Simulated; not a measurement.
# What PBE and HSE06 cost for Sn5H2

Sn5H2 has 7 atoms, and is taken here with a charge of +1 and with spin multiplicity 2. A run at the HSE06-D4/def2-TZVP level (262 basis functions) needed 32 s, on 4 threads of an Arm Neoverse V2, building on an earlier run. Every run below took under five minutes.

Neighbour distances: Sn–Sn 2.81 to 3.34 Å, Sn–H 1.94 to 2.05 Å. Single points, computed with an electronic-structure code. Settings: def2-TZVP (262 functions); unrestricted; no search from other starts; core potential. Each one ran with 4 threads of an Arm Neoverse V2.

| Method | Energy (hartree) | Wall time | Notes |
| --- | --- | --- | --- |
| PBE-D4 | −1072.63390 | 14 s | started from an earlier run |
| HSE06-D4 | −1072.64723 | 32 s | started from an earlier run |
| PBE0-D4 | −1072.65238 | 2.1 min |  |

No ratio to PBE-D4 is drawn for HSE06-D4 or PBE0-D4, because of different settings or a start from an earlier run.

The HSE06-D4 run was launched with `dft run in.yaml --threads 4 --pin off --events-out ev --progress --plain --max-ram 4787MiB`.

Each time is the wall time of a single run on a shared host, where other jobs can slow it. The program was a development build of December 2026, and later builds may differ in speed. Results belong to these settings; their convergence is not shown here.
